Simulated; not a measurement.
# CHI2 at 11 levels of theory: results, times and hardware

CHI2 (SMILES I[CH]I) has 4 atoms, and is taken here as neutral and with spin multiplicity 2. A run at the CCSD(T)/def2-SVP level (71 basis functions) needed 64 s, on 1 thread of an Arm Neoverse V2. Every run below took under five minutes.

Neighbour distances: C–I 2.04 Å, C–H 1.08 Å. Single points, run with an electronic-structure code. Settings: def2-SVP (71 functions); unrestricted; core potential. Each run used 1 thread of an Arm Neoverse V2.

| Method | Energy (hartree) | Correlation energy (hartree) | Wall time | Notes |
| --- | --- | --- | --- | --- |
| BLYP | −633.87659 | – | 7.8 s |  |
| revPBE | −634.08081 | – | 8.1 s |  |
| r²SCAN | −634.21589 | – | 22 s |  |
| HF | −631.65920 | – | 3.0 s |  |
| B3LYP | −634.19338 | – | 14 s |  |
| HSE06 | −633.98042 | – | 14 s |  |
| PBE0 | −633.98559 | – | 13 s |  |
| B2PLYP | −633.39535 | – | 15 s | 9 frozen orbitals |
| MP2 | −632.01157 | −0.35237 | 3.3 s | 9 frozen orbitals |
| RPA@PBE | −632.19628 | −0.56965 | 14 s | 9 frozen orbitals |
| CCSD(T) | −632.04929 | −0.39008 | 64 s | 9 frozen orbitals |

No ratio to BLYP is drawn for the higher levels, because of different settings or searches for a lower state. MP2 gives 90 % of the correlation energy of CCSD(T).

The CCSD(T) run was launched with `dft run in.yaml --threads 1 --pin off --max-ram 2610MiB --events-out events.jsonl --progress --plain --runs-dir runs`.

Each time is the wall time of a single run on a shared host, where other jobs can slow it. The program was a development build of December 2026, and later builds may differ in speed. Unless noted, its times include a search for a lower state from other starts. Results belong to these settings; their convergence is not shown here.
